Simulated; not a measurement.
# The cost of calculations on CH5AlSi

CH5AlSi has 8 atoms, and is taken here with a charge of +1 and with spin multiplicity 2. A run at the MP2/def2-QZVPP level (347 basis functions) took 34 s, on 2 threads of an Arm Neoverse V1.

Neighbour distances include: Al–Si 2.33 Å, Si–C 1.92 Å, Al–C 1.95 Å, Si–H 1.49 Å. Single points, run with an electronic-structure code. Settings: unrestricted. Each one ran with 2 threads of an Arm Neoverse V1.

| Method | Basis | Energy (hartree) | Correlation energy (hartree) | Wall time | Notes |
| --- | --- | --- | --- | --- | --- |
| PBE-D4 | def2-TZVPP (185 functions) | −572.36725 | – | 3.9 s |  |
| r²SCAN-D4 | def2-TZVPP (185 functions) | −572.63049 | – | 9.5 s |  |
| B3LYP-D4 | def2-TZVPP (185 functions) | −572.76181 | – | 6.5 s |  |
| PBE0-D4 | def2-TZVPP (185 functions) | −572.42412 | – | 6.5 s |  |
| ωB97M-V | def2-TZVPP (185 functions) | −572.63326 | – | 20 s |  |
| B2PLYP | def2-TZVPP (185 functions) | −572.42593 | – | 8.5 s | 11 frozen orbitals |
| MP2 | def2-TZVPP (185 functions) | −571.66950 | −0.33947 | 4.8 s | 11 frozen orbitals |
| MP2 | def2-QZVPP (347 functions) | −571.71002 | −0.36213 | 34 s | 11 frozen orbitals |

No ratio to PBE-D4/def2-TZVPP is drawn for the higher levels, because of different settings or searches for a lower state.

Another geometry was used too. Neighbour distances include: Al–Si 2.63 Å, Si–C 1.87 Å, Al–C 1.96 Å, Si–H 1.48 Å. Single point, computed with an electronic-structure code. Settings: def2-SVP (75 functions); unrestricted. CCSD(T) (11 frozen orbitals) took 5.7 s on 1 thread of an Intel Xeon Platinum 8259CL (Cascade Lake). Result: energy −571.45383 hartree, correlation energy −0.32800 hartree.

The MP2/def2-QZVPP run was launched with `dft run in.yaml --threads 2 --pin off --events-out ev --progress --plain --max-ram 4352MiB`.

Each time is the wall time of a single run on a host shared with other jobs, which makes it rough. The times of the program are those of a development build of December 2026. Unless noted, its times include a search for a lower state from other starts. Results belong to these settings; their convergence is not shown here.
